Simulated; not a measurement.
C3H5CuN2 at 9 levels of theory: results, times and hardware

C3H5CuN2 has 11 atoms, and is taken here as neutral and with spin multiplicity 1. A run at the CCSD(T)/def2-SVP level (126 basis functions) needed 18 s, on 4 threads of an Arm Neoverse V1, building on an earlier run. Every run below took under a minute.

Neighbour distances include: Cu–C 1.90 Å, C–N 1.37 to 1.39 Å, C–C 1.37 Å, Cu–H 1.53 Å. Single points, computed with an electronic-structure code. Settings: no search from other starts. Each run used 4 threads of an Arm Neoverse V1.

Method     Basis                      Energy (hartree)  Correlation energy (hartree)  HOMO–LUMO gap (eV)  Dipole (D)  Wall time  Notes
PBE-D4     def2-TZVP (230 functions)  −1866.92664       –                             3.02                8.19        3.6 s      started from an earlier run; also forces
B97M-V     def2-TZVP (230 functions)  −1867.07438       –                             3.34                –           14 s       started from an earlier run
r²SCAN-D4  def2-TZVP (230 functions)  −1867.29247       –                             3.25                –           6.5 s      started from an earlier run
HF         STO-3G (48 functions)      −1842.83906       –                             6.75                –           0.40 s
PBE0-D4    def2-TZVP (230 functions)  −1866.92181       –                             5.00                –           4.8 s      started from an earlier run
ωB97M-V    def2-TZVP (230 functions)  −1867.24714       –                             9.30                –           13 s       started from an earlier run
ωB97X-V    def2-TZVP (230 functions)  −1867.19260       –                             9.55                –           12 s       started from an earlier run
MP2        def2-TZVP (230 functions)  −1865.72403       −1.34624                      –                   –           4.5 s      14 frozen orbitals; started from an earlier run
CCSD(T)    def2-SVP (126 functions)   −1865.00131       −1.10293                      –                   –           18 s       14 frozen orbitals; started from an earlier run

No ratio to PBE-D4/def2-TZVP is drawn for the higher levels, since the runs differ in settings.

The CCSD(T)/def2-SVP run was launched with:
    dft run in.yaml --threads 4 --pin off --events-out ev --progress --plain --max-ram 4787MiB

Each time is the wall time of a single run on a host shared with other jobs, which makes it rough. The times of the program are those of a development build of December 2026. Results belong to these settings; their convergence is not shown here.
